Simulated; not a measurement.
# The cost of calculations on C10H15Cl3Hf

C10H15Cl3Hf has 29 atoms, and is taken here with a charge of −1 and with spin multiplicity 2. A run at the PBE0-D4/def2-SVP level (301 basis functions) finished in 1.9 min, on 4 threads of an Arm Neoverse V1. Every run below took under five minutes.

Neighbour distances: Hf–Cl 2.38 Å, Hf–C 2.49 to 2.51 Å, C–C 1.44 to 1.50 Å, C–H 1.11 Å. Single points, run with an electronic-structure code. Settings: def2-SVP (301 functions); unrestricted; no search from other starts; core potential. Each one ran with 4 threads of an Arm Neoverse V1.

| Method | Energy (hartree) | Wall time | Notes |
| --- | --- | --- | --- |
| PBE-D4 | −1817.27633 | 62 s | started from an earlier run |
| PBE0-D4 | −1817.42648 | 1.9 min |  |

No ratio is drawn from the two times, since the runs differ in settings. The highest filled level lies above zero in at least one run, where the extra charge is then held only by the finite basis.

The PBE0-D4 run was launched with `dft run in.yaml --threads 4 --pin off --events-out ev --progress --plain --max-ram 6963MiB`.

Each time is the wall time of a single run on a shared host, where other jobs can slow it. The times of the program are those of a development build of December 2026. The results hold for the settings shown, and need not be converged.
